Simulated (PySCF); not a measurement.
C5H9PSe: results and run times by method

C5H9PSe (SMILES CC1=C[PH](=[Se])CC1) has 16 atoms, and is taken here as neutral and with spin multiplicity 1. An NMR calculation at the PBE0/pcSseg-1 level (195 basis functions) finished in 30 s in PySCF, on 1 thread of an Arm Neoverse V1.

Neighbour distances include: P–Se 2.08 Å, C–P 1.80 to 1.85 Å, C–C 1.33 to 1.53 Å, P–H 1.40 Å. NMR calculations, run with PySCF 2.14.0 (with in-house routines). Settings: density fitting. Hardware for each run: 1 thread of an Arm Neoverse V1.

Method    Basis                     Mean C shielding (ppm)  Mean H shielding (ppm)  HOMO–LUMO gap (eV)  Wall time  Notes
PBE       6-31G* (138 functions)    119.9                   29.17                   3.43                29 s
PBE0      pcSseg-1 (195 functions)  107.2                   28.42                   5.30                30 s       also field gradients
mPW1PW91  STO-3G (61 functions)     172.6                   30.61                   4.70                8.3 s      also field gradients and a triplet excitation

No ratio to PBE/6-31G* is drawn for PBE0/pcSseg-1 or mPW1PW91/STO-3G, since the runs differ in settings.

Each time is the wall time of a single run on a host shared with other jobs, which makes it rough. The results hold for the settings shown, and need not be converged.
